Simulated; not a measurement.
# What PBE and HSE06 cost for CaCd2Bi2

The system is a crystal of composition CaCd2Bi2. A run at the HSE06 level (5 atoms, 6×6×2 k mesh) needed 59 s, on 4 threads of an Arm Neoverse V1. Every run below took under five minutes.

Cell: 5 atoms, space group P-3m1, edges of 4.797, 4.797 and 7.723 Å, angles of 90°, 90° and 120°, 30.78 Å³ per atom. Single points with forces and stress, computed with an electronic-structure code. Settings: no spin polarisation.

| Method | Basis | k mesh | Gap (eV) | Pressure (GPa) | Largest force (eV/Å) | Wall time | Hardware | Notes |
| --- | --- | --- | --- | --- | --- | --- | --- | --- |
| PBE | PAW, 420 eV | 6×6×4 | none | 1.2 | 0.165 | 6.2 s | 2 threads, Arm Neoverse V2 | also bands on a path |
| r²SCAN | PAW, 500 eV | 6×6×2 | none | 0.0 | 0.003 | 4.9 s | 4 threads, Arm Neoverse V1 |  |
| HSE06 | PAW, 420 eV | 6×6×2 | none | 0.2 | 0.017 | 59 s | 4 threads, Arm Neoverse V1 | also fields on a grid |

No ratio to PBE is drawn for r²SCAN or HSE06, since the runs differ in hardware and settings.

The HSE06 run was launched with `dft run input.yaml --threads 4 --pin off --max-ram 4608MiB --backend cpu --events-out ev --progress --plain --runs-dir out`.

Each time is the wall time of a single run on a host shared with other jobs, which makes it rough. The times of the program are those of a development build of December 2026. Results belong to these settings; their convergence is not shown here.
